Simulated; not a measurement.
Timings for C3H6SSi: PBE, CCSD(T) and more

C3H6SSi (SMILES C=C([SiH3])C=S) has 11 atoms, and is taken here as neutral and with spin multiplicity 1. A run at the CCSD(T)/def2-TZVPP level (261 basis functions) needed 2.7 min, on 4 threads of an Arm Neoverse V1. Every run below took under five minutes.

Neighbour distances include: C–S 1.62 Å, Si–C 1.88 Å, C–C 1.34 to 1.46 Å, Si–H 1.48 to 1.49 Å. Single points, computed with an electronic-structure code. Hardware for each run: 4 threads of an Arm Neoverse V1.

Method     Basis                       Energy (hartree)  Correlation energy (hartree)  HOMO–LUMO gap (eV)  Dipole (D)  Wall time  Notes
PBE-D4     def2-TZVPP (261 functions)  −805.15048        –                             1.65                2.01        3.2 s      also forces
r²SCAN-D4  def2-TZVPP (261 functions)  −805.49764        –                             1.93                2.18        6.5 s      also forces
PBE0-D4    def2-TZVPP (261 functions)  −805.22122        –                             3.74                –           3.9 s
ωB97M-V    def2-TZVPP (261 functions)  −805.51977        –                             8.06                1.99        14 s       also forces
ωB97X-V    def2-TZVPP (261 functions)  −805.47917        –                             8.26                –           9.5 s
B2PLYP     def2-TZVPP (261 functions)  −805.26818        –                             –                   –           8.0 s      13 frozen orbitals
MP2        def2-QZVPP (491 functions)  −804.42888        −0.82910                      –                   –           34 s       13 frozen orbitals
CCSD(T)    def2-TZVPP (261 functions)  −804.44347        −0.86893                      –                   –           2.7 min    13 frozen orbitals

At the same numerical settings on the same kind of machine, r²SCAN-D4/def2-TZVPP took about 2.1 times as long as PBE-D4/def2-TZVPP, and ωB97M-V/def2-TZVPP about 4.4 times. No ratio to PBE-D4/def2-TZVPP is drawn for the other higher levels, since the runs differ in settings.

The CCSD(T)/def2-TZVPP run was launched with:
    dft run in.yaml --threads 4 --pin off --events-out ev --progress --plain --max-ram 10444MiB

Times are wall-clock times, each measured once on a host shared with other jobs, which makes it rough. The program was a development build of December 2026, and later builds may differ in speed. Unless noted, its times include a search for a lower state from other starts. Results belong to these settings; their convergence is not shown here.
